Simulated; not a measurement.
# The cost of calculations on CH2ClFOSi

CH2ClFOSi (SMILES F[SiH]1OC1Cl) has 7 atoms, and is taken here as neutral and with spin multiplicity 1. A run at the CCSD(T)/def2-TZVPP level (205 basis functions) took 1.8 min, on 2 threads of an Arm Neoverse V1. Every run below took under five minutes.

Neighbour distances include: Si–F 1.58 Å, C–Cl 1.76 Å, Si–O 1.65 Å, Si–C 1.80 Å. Single points, computed with an electronic-structure code. Hardware for each run: 2 threads of an Arm Neoverse V1.

| Method | Basis | Energy (hartree) | Correlation energy (hartree) | HOMO–LUMO gap (eV) | Dipole (D) | Wall time | Notes |
| --- | --- | --- | --- | --- | --- | --- | --- |
| LDA | def2-TZVPP (205 functions) | −960.07587 | – | 5.11 | – | 1.6 s |  |
| revPBE-D4 | def2-TZVPP (205 functions) | −964.03803 | – | 5.20 | – | 2.7 s |  |
| B97M-V | def2-TZVPP (205 functions) | −963.98407 | – | 5.68 | – | 12 s |  |
| r²SCAN-D4 | def2-TZVPP (205 functions) | −964.08361 | – | 5.72 | 1.60 | 6.5 s | also forces |
| HSE06-D4 | def2-TZVPP (205 functions) | −963.72245 | – | 6.57 | – | 4.4 s |  |
| PBE0-D4 | def2-TZVPP (205 functions) | −963.74609 | – | 7.35 | – | 4.0 s |  |
| ωB97X-V | def2-TZVPP (205 functions) | −964.05030 | – | 11.79 | – | 11 s |  |
| B2PLYP | def2-TZVPP (205 functions) | −963.85423 | – | – | – | 7.0 s | 13 frozen orbitals |
| MP2 | def2-QZVPP (371 functions) | −962.99077 | −1.03145 | – | – | 21 s | 13 frozen orbitals |
| RPA@PBE | def2-TZVPP (205 functions) | −963.34713 | −1.48820 | – | – | 6.0 s | 13 frozen orbitals |
| CCSD(T) | def2-TZVPP (205 functions) | −962.94075 | −1.01385 | – | – | 1.8 min | 13 frozen orbitals |

On like hardware and at like settings, B2PLYP/def2-TZVPP took about 4.4 times as long as LDA/def2-TZVPP, RPA@PBE/def2-TZVPP about 3.8 times and CCSD(T)/def2-TZVPP about 69 times. No ratio to LDA/def2-TZVPP is drawn for r²SCAN-D4/def2-TZVPP or MP2/def2-QZVPP, since the runs differ in settings.

The CCSD(T)/def2-TZVPP run was launched with `dft run in.yaml --threads 2 --pin off --events-out ev --progress --plain --max-ram 4352MiB`.

Times are wall-clock times, each measured once on a shared host, where other jobs can slow it. The program was a development build of December 2026, and later builds may differ in speed. Unless noted, its times include a search for a lower state from other starts. The results hold for the settings shown, and need not be converged.
